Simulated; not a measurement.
# Al2H5O3Cl: results and run times by method

Al2H5O3Cl has 11 atoms, and is taken here as neutral and with spin multiplicity 1. A geometry optimisation at the PBE0-D4/def2-SVP level (121 basis functions) needed 65 s, on 4 threads of an Arm Neoverse V1.

Neighbour distances at the start: Al–O 1.69 to 1.75 Å, Cl–H 1.34 Å, Al–H 1.59 Å, O–H 0.96 Å. No bond of normal length joins Al2H4O3 and HCl, which come within 2.20 Å. Geometry optimisation, computed with an electronic-structure code. Settings: def2-SVP (121 functions). PBE0-D4 took 65 s on 4 threads of an Arm Neoverse V1. Result: energy −1172.96611 hartree, dipole 0.93 D.

Neighbour distances at the start: Al–O 1.68 to 1.74 Å, Cl–H 1.32 Å, Al–H 1.58 to 1.59 Å, O–H 0.94 Å. No bond of normal length joins Al2H4O3 and HCl, which come within 2.21 Å. Geometry optimisation, computed with an electronic-structure code. Settings: 6-31G* (112 functions). HF took 59 s on 2 threads of an Intel Xeon Platinum 8259CL (Cascade Lake). Result: energy −1170.99781 hartree, dipole 3.73 D.

The PBE0-D4/def2-SVP run was launched with `dft run input.yaml --threads 4 --pin off --max-ram 5120MiB --backend cpu --events-out ev --progress --plain --runs-dir out`.

Each time is the wall time of a single run on a shared host, where other jobs can slow it. The program was a development build of December 2026, and later builds may differ in speed. Unless noted, its times include a search for a lower state from other starts. Results belong to these settings; their convergence is not shown here.
